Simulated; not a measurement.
# NaAlH2O at 6 levels of theory: results, times and hardware

NaAlH2O has 5 atoms, and is taken here as neutral and with spin multiplicity 1. A run at the CCSD(T)/def2-TZVPP level (133 basis functions) finished in 15 s, on 2 threads of an Arm Neoverse V1. Every run below took under a minute.

Neighbour distances: Na–Al 3.37 Å, Al–O 1.66 Å, Na–H 1.91 Å, O–H 0.95 Å. Single points, run with an electronic-structure code. Settings: def2-TZVPP (133 functions). Each one ran with 2 threads of an Arm Neoverse V1.

| Method | Energy (hartree) | Correlation energy (hartree) | HOMO–LUMO gap (eV) | Wall time | Notes |
| --- | --- | --- | --- | --- | --- |
| PBE-D4 | −480.85741 | – | – | 1.3 s |  |
| r²SCAN-D4 | −481.08814 | – | – | 2.7 s |  |
| B3LYP-D4 | −481.23830 | – | – | 2.1 s |  |
| PBE0-D4 | −480.88979 | – | 2.84 | 1.8 s |  |
| ωB97M-V | −481.13637 | – | – | 7.0 s |  |
| CCSD(T) | −480.37216 | −0.52987 | – | 15 s | 7 frozen orbitals |

With matching settings and hardware, r²SCAN-D4 took about 2.1 times as long as PBE-D4, ωB97M-V about 5.4 times and CCSD(T) about 11 times.

The CCSD(T) run was launched with `dft run in.yaml --threads 2 --pin off --events-out ev --progress --plain --max-ram 4352MiB`.

Times are wall-clock times, each measured once on a shared host, where other jobs can slow it. The times of the program are those of a development build of December 2026. Unless noted, its times include a search for a lower state from other starts. Results belong to these settings; their convergence is not shown here.
